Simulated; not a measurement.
# Timings for C54H38: PBE, PBE0 and more

C54H38 has 92 atoms, and is taken here with a charge of +1 and with spin multiplicity 2. A run at the PBE0-D4/def2-SVP level (946 basis functions) needed 24 s, on one NVIDIA H100 GPU and 4 threads of an AMD EPYC 7R13 (Zen 3). Every run below took under a minute.

Neighbour distances: C–C 1.40 to 1.48 Å, C–H 1.10 Å. Single points, computed with an electronic-structure code. Settings: def2-SVP (946 functions); unrestricted; no search from other starts; density fitting. Hardware for each run: one NVIDIA H100 GPU and 4 threads of an AMD EPYC 7R13 (Zen 3).

| Method | Energy (hartree) | Wall time | Notes |
| --- | --- | --- | --- |
| PBE-D4 | −2076.48676 | 16 s | started from an earlier run |
| B97M-V | −2079.10905 | 18 s | started from an earlier run |
| PBE0-D4 | −2076.65534 | 24 s |  |

No ratio to PBE-D4 is drawn for B97M-V or PBE0-D4, because of different settings or a start from an earlier run.

The PBE0-D4 run was launched with `dft run in.yaml --threads 4 --pin off --events-out ev --progress --plain --max-ram 66560MiB --backend cuda --devices 0, --max-vram 37GiB`.

Times are wall-clock times, each measured once on a shared host, where other jobs can slow it. Other jobs may have used the GPU too. The times of the program are those of a development build of December 2026. Results belong to these settings; their convergence is not shown here.
